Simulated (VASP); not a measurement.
# Zn4GeSi3P8: results and run times by method

The system is a periodic cell of composition Zn4GeSi3P8. A run at the HSE06 level (64 atoms, 1×1×1 k mesh) took 6.0 min in VASP, on one NVIDIA H100 GPU and 1 MPI rank on an Intel Xeon Platinum 8481C (Sapphire Rapids).

Cell: 64 atoms, space group P1, edges of 10.743, 10.742 and 10.508 Å, angles of 90°, 18.95 Å³ per atom. Single points with forces and stress, run with VASP 6.6.1. Settings: no spin polarisation.
- PBEsol (plane waves to 550 eV with PAW (Ge_d, P, Si, Zn); 1×1×1 shifted mesh; symmetry off; also fields on a grid): 10 min with 1 MPI rank on an Intel Xeon 6975P-C (Granite Rapids); gap 1.73 eV, pressure 0.1 GPa, largest force 0.031 eV/Å
- HSE06 (plane waves to 520 eV with PAW (Ge_d, P, Si, Zn); 1×1×1 mesh; PRECFOCK = Fast): 6.0 min on one NVIDIA H100 GPU and 1 MPI rank on an Intel Xeon Platinum 8481C (Sapphire Rapids); gap 1.98 eV, pressure 2.1 GPa, largest force 0.557 eV/Å

No cost ratio is given, since the runs differ in hardware and settings. The time of HSE06 includes a first step with PBE, which took 50 s. A busy host probably lengthened the run of PBEsol.

Each step of the HSE06 run was launched with `mpirun -np 1 vasp_gam > vasp.out`.

Times are wall-clock times, each measured once on a shared host, where other jobs can slow it. Other jobs may have used the GPU too. Gaps are read on the k mesh, which can miss the band edges. The results hold for the settings shown, and need not be converged.
